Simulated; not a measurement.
# Timings for NaYF4: PBEsol and r²SCAN

The system is a crystal of composition NaYF4. A relaxation of cell and atoms at the r²SCAN+rVV10 level (6 atoms, 6×6×6 k mesh) took 6.6 min, on 2 threads of an Arm Neoverse N1.

Starting cell: 6 atoms, space group I-42m, edges of 4.671 Å, angles of 102.6°, 113° and 113°, 12.94 Å³ per atom. Relaxation of cell and atoms, run with an electronic-structure code. Settings: plane waves to 500 eV with PAW; a 6×6×6 k mesh; no spin polarisation. r²SCAN+rVV10 took 6.6 min on 2 threads of an Arm Neoverse N1. Result: relaxed volume 12.15 Å³/atom, gap 6.55 eV.

Starting cell: 6 atoms, space group I222, edges of 4.964 Å, angles of 128.6°, 122.7° and 80.5°, 12.93 Å³ per atom. Relaxation of cell and atoms, run with an electronic-structure code. Settings: plane waves to 420 eV with PAW; a 6×6×6 k mesh; no spin polarisation. PBEsol took 5.5 min on 2 threads of an Arm Neoverse N1. Result: relaxed volume 12.94 Å³/atom, gap 6.00 eV.

The r²SCAN+rVV10 run was launched with `dft run input.yaml --threads 2 --pin off --max-ram 2211MiB --backend cpu --events-out ev --progress --plain --runs-dir out`.

Each time is the wall time of a single run on a shared host, where other jobs can slow it. The times of the program are those of a development build of December 2026. Gaps are read on the k mesh, which can miss the band edges. The results hold for the settings shown, and need not be converged.
